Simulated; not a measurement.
# What PBEsol and r²SCAN cost for Cd12

The system is a slab of composition Cd12. A run at the r²SCAN level (12 atoms, 11×6×1 k mesh) took 90 s, on 2 threads of an Intel Xeon at 2.3 GHz. Every run below took under five minutes.

Starting cell: 12 atoms, edges of 2.946, 5.603 and 29.606 Å, angles of 90°. Relaxation of the atoms, run with an electronic-structure code. Settings: plane waves to 420 eV with PAW (an earlier set); an 11×6×1 k mesh; no spin polarisation. PBEsol took 3.5 min on 4 threads of an Arm Neoverse V1. Result: no gap.

Another structure of this composition: 12 atoms, edges of 2.965, 5.780 and 29.695 Å, angles of 90°. Single point with forces, computed with an electronic-structure code. Settings: plane waves to 500 eV with PAW; an 11×6×1 k mesh; no spin polarisation. r²SCAN took 90 s on 2 threads of an Intel Xeon at 2.3 GHz. Result: no gap, largest force 0.432 eV/Å.

The r²SCAN run was launched with `dft run input.yaml --threads 2 --pin off --max-ram 4096MiB --backend cpu --events-out ev --progress --plain --runs-dir out`.

Each time is the wall time of a single run on a shared host, where other jobs can slow it. The times of the program are those of a development build of December 2026. Results belong to these settings; their convergence is not shown here.
